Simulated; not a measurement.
How long does HSE06 take for W16S32O3?

The system is a slab of composition W16S32O3. A run at the HSE06-D3(BJ) level (51 atoms, 1×1×1 k mesh) took 16 s, on one NVIDIA H100 GPU and 4 threads of an AMD EPYC 7R13 (Zen 3).

Cell: 51 atoms, edges of 12.612, 12.612 and 18.640 Å, angles of 90°, 90° and 120°. Single points, run with an electronic-structure code. Settings: a 1×1×1 k mesh; no spin polarisation. Each one ran with one NVIDIA H100 GPU and 4 threads of an AMD EPYC 7R13 (Zen 3).

Method        Basis        Gap (eV)  Largest force (eV/Å)  Wall time  Notes
PBE           PAW, 420 eV  0.35      0.104                 5.4 s      also forces
r²SCAN        PAW, 500 eV  0.38      0.841                 8.4 s      also forces
HSE06-D3(BJ)  PAW, 420 eV  0.77      –                     16 s

No ratio to PBE is drawn for r²SCAN or HSE06-D3(BJ), since the runs differ in settings. From PBE to HSE06-D3(BJ) the gap goes from 0.35 to 0.77 eV.

Each time is the wall time of a single run on a host shared with other jobs, which makes it rough. Other jobs may have used the GPU too. The program was a development build of December 2026, and later builds may differ in speed. Gaps lie between the cell's highest filled and lowest empty level on the k mesh. The results hold for the settings shown, and need not be converged.
